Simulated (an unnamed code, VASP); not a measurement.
# What r²SCAN cost for Rb2NaH3

The system is a crystal of composition Rb2NaH3. A relaxation of cell and atoms at the r²SCAN+rVV10 level (6 atoms, 4×4×6 k mesh) needed 42 min in VASP, with 1 MPI rank on an AMD EPYC (Zen 5).

Starting cell: 6 atoms, space group C2/m, edges of 6.871, 6.871 and 3.856 Å, angles of 105.5°, 105.5° and 48.9°, 21.85 Å³ per atom. Relaxation of cell and atoms, computed with VASP 6.6.1. Settings: plane waves to 550 eV with PAW (H, Na_pv, Rb_sv); a 4×4×6 k mesh; no spin polarisation. r²SCAN+rVV10 took 42 min with 1 MPI rank on an AMD EPYC (Zen 5). Result: relaxed volume 21.92 Å³/atom, gap 2.97 eV.

The time of r²SCAN+rVV10 includes a first relaxation with PBE, which took 6.3 min.

Starting cell: 6 atoms, space group P1, edges of 6.893, 6.911 and 3.825 Å, angles of 105.8°, 105.5° and 49.1°, 21.93 Å³ per atom. Relaxation of cell and atoms, computed with the unnamed code. Further output: fields on a grid. Settings: plane waves to 420 eV with PAW; a 4×4×6 k mesh; no spin polarisation; PBEsol. Result: relaxed volume 22.17 Å³/atom, gap 2.47 eV.

Each step of the r²SCAN+rVV10 run was launched with `mpirun -np 1 vasp_std > vasp.out`.

Each time is the wall time of a single run on a shared host, where other jobs can slow it. Gaps are read on the k mesh, which can miss the band edges. Results belong to these settings; their convergence is not shown here.
